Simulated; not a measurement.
# The cost of calculations on C4H12MoO4

C4H12MoO4 has 21 atoms, and is taken here as neutral and with spin multiplicity 3, which need not be its ground state. A run at the RPA@PBE/def2-SVP level (203 basis functions) needed 18 s, on 4 threads of an Arm Neoverse V1, building on an earlier run. Every run below took under a minute.

Neighbour distances: Mo–O 1.88 to 1.93 Å, C–O 1.40 to 1.41 Å, C–H 1.10 to 1.11 Å. Single points, run with an electronic-structure code. Settings: unrestricted; no search from other starts; core potential; started from an earlier run. Each one ran with 4 threads of an Arm Neoverse V1.

| Method | Basis | Energy (hartree) | Correlation energy (hartree) | Wall time | Notes |
| --- | --- | --- | --- | --- | --- |
| PBE-D4 | def2-SVP (203 functions) | −527.97589 | – | 7.0 s |  |
| r²SCAN-D4 | def2-TZVP (360 functions) | −528.81605 | – | 23 s |  |
| PBE0-D4 | def2-SVP (203 functions) | −527.94407 | – | 9.5 s |  |
| B2PLYP | def2-TZVP (360 functions) | −528.54162 | – | 43 s | 8 frozen orbitals |
| MP2 | def2-SVP (203 functions) | −526.77259 | −1.63956 | 10 s | 8 frozen orbitals |
| RPA@PBE | def2-SVP (203 functions) | −527.58014 | −2.58826 | 18 s | 8 frozen orbitals |

No ratio to PBE-D4/def2-SVP is drawn for the higher levels, because of different settings or a start from an earlier run.

The RPA@PBE/def2-SVP run was launched with `dft run in.yaml --threads 4 --pin off --events-out ev --progress --plain --max-ram 6963MiB`.

Times are wall-clock times, each measured once on a host shared with other jobs, which makes it rough. The times of the program are those of a development build of December 2026. The results hold for the settings shown, and need not be converged.
